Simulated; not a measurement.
# The cost of calculations on C5H5F3O

C5H5F3O (SMILES O=CC1CC1C(F)(F)F) has 14 atoms, and is taken here as neutral and with spin multiplicity 1. A run at the CCSD(T)/def2-SVP level (151 basis functions) needed 2.7 min, on 2 threads of an Intel Xeon at 2.5 GHz (Skylake/Cascade Lake). Every run below took under five minutes.

Neighbour distances: C–F 1.34 to 1.35 Å, C–O 1.21 Å, C–C 1.49 to 1.52 Å, C–H 1.09 to 1.12 Å. Single points, run with an electronic-structure code. Each run used 2 threads of an Intel Xeon at 2.5 GHz (Skylake/Cascade Lake).
- MP2 (def2-TZVPP, 349 functions; 9 frozen orbitals): 41 s; energy −567.41533 hartree, correlation energy −1.77429 hartree
- CCSD(T) (def2-SVP, 151 functions; 9 frozen orbitals): 2.7 min; energy −566.44184 hartree, correlation energy −1.47715 hartree

No cost ratio is given, since the runs differ in settings.

Another geometry was used too. Neighbour distances: C–F 1.34 Å, C–O 1.20 Å, C–C 1.48 to 1.51 Å, C–H 1.08 to 1.11 Å. Single point, computed with an electronic-structure code. Settings: def2-SVP (151 functions); no search from other starts. r²SCAN-D4 took 6.9 s on 2 threads of an Intel Xeon at 2.5 GHz (Skylake/Cascade Lake). Result: energy −567.57145 hartree, HOMO–LUMO gap 4.55 eV.

The CCSD(T)/def2-SVP run was launched with `dft run input.yaml --threads 2 --pin off --max-ram 5220MiB --events-out events.jsonl --progress --plain --runs-dir runs`.

Times are wall-clock times, each measured once on a shared host, where other jobs can slow it. The times of the program are those of a development build of December 2026. Unless noted, its times include a search for a lower state from other starts. Results belong to these settings; their convergence is not shown here.
